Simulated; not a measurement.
# What r²SCAN and CCSD(T) cost for SiNHOCl2F

SiNHOCl2F (SMILES [O]N[Si](F)(Cl)Cl) has 7 atoms, and is taken here as neutral and with spin multiplicity 2. A run at the CCSD(T)/def2-SVP level (101 basis functions) took 18 s, on 2 threads of an Intel Xeon 6975P-C (Granite Rapids).

Neighbour distances include: Si–Cl 2.02 to 2.03 Å, Si–F 1.60 Å, Si–N 1.75 Å, N–O 1.27 Å. Single points, computed with an electronic-structure code. Settings: unrestricted. Each run used 2 threads of an Intel Xeon 6975P-C (Granite Rapids).

| Method | Basis | Energy (hartree) | Correlation energy (hartree) | Wall time | Notes |
| --- | --- | --- | --- | --- | --- |
| MP2 | def2-TZVPP (233 functions) | −1438.67825 | −1.13924 | 9.6 s | 18 frozen orbitals |
| CCSD(T) | def2-SVP (101 functions) | −1437.73549 | −0.91692 | 18 s | 18 frozen orbitals |

No cost ratio is given, since the runs differ in settings.

Another geometry was used too. Neighbour distances include: Si–Cl 1.97 to 1.99 Å, Si–F 1.61 Å, Si–N 1.76 Å, N–O 1.28 Å. Single point, computed with an electronic-structure code. Settings: def2-SVP (101 functions); unrestricted; no search from other starts. r²SCAN-D4 took 2.4 s on 2 threads of an Intel Xeon 6975P-C (Granite Rapids). Result: energy −1439.67337 hartree.

The CCSD(T)/def2-SVP run was launched with `dft run input.yaml --threads 2 --pin off --max-ram 4350MiB --events-out events.jsonl --progress --plain --runs-dir runs`.

Each time is the wall time of a single run on a shared host, where other jobs can slow it. The times of the program are those of a development build of December 2026. Unless noted, its times include a search for a lower state from other starts. Results belong to these settings; their convergence is not shown here.
